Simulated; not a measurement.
How long does HSE06 take for W18S35Cl?

The system is a supercell of composition W18S35Cl with a charge of −1 per cell. A run at the HSE06 level (54 atoms, 1×1×1 shifted k mesh) needed 5.5 min, on 8 threads of an Intel Xeon Platinum 8488C (Sapphire Rapids), building on an earlier run. Every run below took under ten minutes.

Cell: 54 atoms, edges of 9.381, 9.381 and 12.165 Å, angles of 90°, 90° and 120°, 17.17 Å³ per atom. Single points with forces, run with an electronic-structure code. Settings: a 1×1×1 shifted k mesh; spin-polarised; total moment held. Hardware for each run: 8 threads of an Intel Xeon Platinum 8488C (Sapphire Rapids).

Method  Basis                         Gap (eV)  Largest force (eV/Å)  Net moment (μB)  Wall time  Notes
LDA     PAW (an earlier set), 420 eV  0.06      0.472                 2.00             20 s
PBE     PAW (an earlier set), 550 eV  0.09      0.026                 2.00             22 s
r²SCAN  PAW (an earlier set), 500 eV  0.17      0.314                 2.00             34 s
HSE06   PAW (an earlier set), 420 eV  –         0.569                 –                5.5 min    started from an earlier run; also populations, field gradients and analysis of states

No ratio to PBE is drawn for r²SCAN or HSE06, since the runs differ in settings. At one k point in this cell, the results of HSE06 may be off.

The HSE06 run was launched with:
    dft run input.yaml --threads 8 --pin off --max-ram 18841MiB --backend cpu --events-out ev --progress --plain --runs-dir out

Each time is the wall time of a single run on a shared host, where other jobs can slow it. The times of the program are those of a development build of December 2026. With spin, its times can include a search for a lower state. Gaps lie between the cell's highest filled and lowest empty level on the k mesh. The 1×1×1 mesh is coarse, and a denser one would cost more. The results hold for the settings shown, and need not be converged.
